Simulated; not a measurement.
# CAgClO: results and run times by method

CAgClO has 4 atoms, and is taken here with a charge of −1 and with spin multiplicity 2. A run at the PBE0-D4/def2-TZVPD level (163 basis functions) took 15 s, on 4 threads of an Arm Neoverse V1, building on an earlier run.

Neighbour distances: Ag–Cl 2.25 Å, Ag–C 1.96 Å, C–O 1.14 Å. Single points, computed with an electronic-structure code. Settings: def2-TZVPD (163 functions); unrestricted; no search from other starts; core potential; started from an earlier run. Each run used 4 threads of an Arm Neoverse V1.

| Method | Energy (hartree) | Wall time |
| --- | --- | --- |
| PBE-D4 | −720.37251 | 10 s |
| r²SCAN-D4 | −720.62993 | 49 s |
| PBE0-D4 | −720.37988 | 15 s |

No ratio to PBE-D4 is drawn for r²SCAN-D4 or PBE0-D4, because of a start from an earlier run. The highest filled level lies above zero in at least one run, where the extra charge is then held only by the finite basis.

The PBE0-D4 run was launched with `dft run in.yaml --threads 4 --pin off --events-out ev --progress --plain --max-ram 3916MiB`.

Each time is the wall time of a single run on a host shared with other jobs, which makes it rough. The times of the program are those of a development build of December 2026. Results belong to these settings; their convergence is not shown here.
